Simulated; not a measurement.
# C4H4F4Se at 3 levels of theory: results, times and hardware

C4H4F4Se (SMILES FC(F)(F)C1(F)C[Se]C1) has 13 atoms, and is taken here as neutral and with spin multiplicity 1. A run at the CCSD(T)/def2-SVP level (164 basis functions) needed 2.2 min, on 4 threads of an Arm Neoverse V1. Every run below took under five minutes.

Neighbour distances: C–Se 1.99 Å, C–F 1.34 to 1.38 Å, C–C 1.53 Å, C–H 1.10 Å. Single points, computed with an electronic-structure code. Each run used 4 threads of an Arm Neoverse V1.
- MP2 (def2-TZVPP, 352 functions; 17 frozen orbitals): 17 s; energy −2953.53029 hartree, correlation energy −1.91314 hartree
- CCSD(T) (def2-SVP, 164 functions; 17 frozen orbitals): 2.2 min; energy −2952.22718 hartree, correlation energy −1.58147 hartree

No cost ratio is given, since the runs differ in settings.

Another geometry was used too. Neighbour distances: C–Se 1.98 Å, C–F 1.34 to 1.38 Å, C–C 1.52 to 1.53 Å, C–H 1.09 Å. Single point, run with an electronic-structure code. Settings: def2-SVP (164 functions); no search from other starts. r²SCAN-D4 took 3.3 s on 4 threads of an Arm Neoverse V1. Result: energy −2954.77449 hartree.

The CCSD(T)/def2-SVP run was launched with `dft run input.yaml --threads 4 --pin off --max-ram 7830MiB --events-out events.jsonl --progress --plain --runs-dir runs`.

Each time is the wall time of a single run on a shared host, where other jobs can slow it. The program was a development build of December 2026, and later builds may differ in speed. Unless noted, its times include a search for a lower state from other starts. The results hold for the settings shown, and need not be converged.
